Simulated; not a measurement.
How long does CCSD(T) take for C2H5ClOSi?

C2H5ClOSi has 10 atoms, and is taken here as neutral and with spin multiplicity 1. A run at the CCSD(T)/def2-TZVPP level (247 basis functions) took 2.2 min, on 4 threads of an Arm Neoverse V2. Every run below took under five minutes.

Neighbour distances include: C–Cl 1.80 Å, Si–O 1.68 Å, Si–C 1.87 to 2.27 Å, C–O 1.41 Å. Single points, computed with an electronic-structure code. Hardware for each run: 4 threads of an Arm Neoverse V2.

Method      Basis                       Energy (hartree)  Correlation energy (hartree)  HOMO–LUMO gap (eV)  Dipole (D)  Wall time  Notes
LDA         def2-TZVPP (247 functions)  −900.32146        –                             5.33                –           1.3 s
BLYP-D4     def2-TZVPP (247 functions)  −904.19506        –                             5.46                –           2.1 s
B97M-V      def2-TZVPP (247 functions)  −904.02443        –                             6.08                –           10 s
r²SCAN-D4   def2-TZVPP (247 functions)  −904.09949        –                             6.13                2.74        5.5 s      also forces
HSE06-D4    def2-TZVPP (247 functions)  −903.77456        –                             6.93                –           3.3 s
PBE0-D4     def2-TZVPP (247 functions)  −903.79733        –                             7.71                –           3.0 s
r²SCAN0-D4  def2-TZVPP (247 functions)  −904.07410        –                             8.13                –           5.5 s
B2PLYP      def2-TZVPP (247 functions)  −903.86589        –                             –                   –           5.5 s      13 frozen orbitals
MP2         def2-QZVPP (461 functions)  −903.01763        −0.94681                      –                   –           21 s       13 frozen orbitals
RPA@PBE     def2-TZVPP (247 functions)  −903.41967        −1.44092                      –                   –           5.5 s      13 frozen orbitals
CCSD(T)     def2-TZVPP (247 functions)  −903.00279        −0.96102                      –                   –           2.2 min    13 frozen orbitals

With matching settings and hardware, B2PLYP/def2-TZVPP took about 4.2 times as long as LDA/def2-TZVPP, RPA@PBE/def2-TZVPP about 4.2 times and CCSD(T)/def2-TZVPP about 100 times. No ratio to LDA/def2-TZVPP is drawn for r²SCAN-D4/def2-TZVPP or MP2/def2-QZVPP, since the runs differ in settings.

The CCSD(T)/def2-TZVPP run was launched with:
    dft run in.yaml --threads 4 --pin off --events-out ev --progress --plain --max-ram 10444MiB

Times are wall-clock times, each measured once on a shared host, where other jobs can slow it. The program was a development build of December 2026, and later builds may differ in speed. Unless noted, its times include a search for a lower state from other starts. Results belong to these settings; their convergence is not shown here.
